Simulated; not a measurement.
# RbHg3 at 2 levels of theory: results, times and hardware

The system is a crystal of composition RbHg3. A relaxation of cell and atoms at the r²SCAN level (4 atoms, 10×10×10 k mesh) finished in 27 s, on 1 thread of an AMD EPYC 9R45 (Zen 5). Every run below took under five minutes.

Starting cell: 4 atoms, space group Pm-3m, edges of 5.074 Å, angles of 90°, 32.66 Å³ per atom. Relaxations of cell and atoms, run with an electronic-structure code. Settings: a 10×10×10 k mesh; no spin polarisation.

| Method | Basis | Relaxed volume (Å³/atom) | Gap (eV) | Wall time | Hardware |
| --- | --- | --- | --- | --- | --- |
| PBE | PAW, 420 eV | 35.70 | none | 1.7 min | 1 thread, AMD EPYC 7R43 (Zen 3) |
| r²SCAN | PAW, 500 eV | 32.71 | none | 27 s | 1 thread, AMD EPYC 9R45 (Zen 5) |

No ratio is drawn from the two times, since the runs differ in hardware and settings.

The r²SCAN run was launched with `dft run input.yaml --threads 1 --pin off --max-ram 3072MiB --backend cpu --events-out ev --progress --plain --runs-dir out`.

Times are wall-clock times, each measured once on a host shared with other jobs, which makes it rough. The program was a development build of December 2026, and later builds may differ in speed. The results hold for the settings shown, and need not be converged.
